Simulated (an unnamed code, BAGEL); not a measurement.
How long does r²SCAN take for C3HF3?

C3HF3 (SMILES C#CC(F)(F)F) has 7 atoms, and is taken here as neutral and with spin multiplicity 3, which need not be its ground state. A run at the r²SCAN-D4/def2-SVP level (89 basis functions) took 1.7 min in the unnamed code, on 1 thread of an AMD EPYC (Zen 3). Every run below took under five minutes.

Neighbour distances: C–F 1.34 Å, C–C 1.20 to 1.46 Å, C–H 1.05 Å. Single point, run with the unnamed code. Settings: def2-SVP (89 functions); unrestricted; no search from other starts. r²SCAN-D4 took 1.7 min on 1 thread of an AMD EPYC (Zen 3). Result: energy −413.66278 hartree.

Another geometry was used too. Neighbour distances: C–F 1.34 Å, C–C 1.20 to 1.46 Å, C–H 1.07 Å. Single point, computed with BAGEL 1.2.2. Settings: cc-pVTZ (194 functions); restricted open-shell; density fitting with tzvpp-jkfit. HF took 11 s on 1 thread of an Intel Xeon at 2.3 GHz. Result: energy −412.37537 hartree, dipole 2.71 D.

The r²SCAN-D4/def2-SVP run was launched with:
    dft run input.yaml --threads 1 --pin off --max-ram 2610MiB --events-out events.jsonl --progress --plain --runs-dir runs

Each time is the wall time of a single run on a host shared with other jobs, which makes it rough. The times of the unnamed code are those of a development build of December 2026. The results hold for the settings shown, and need not be converged.
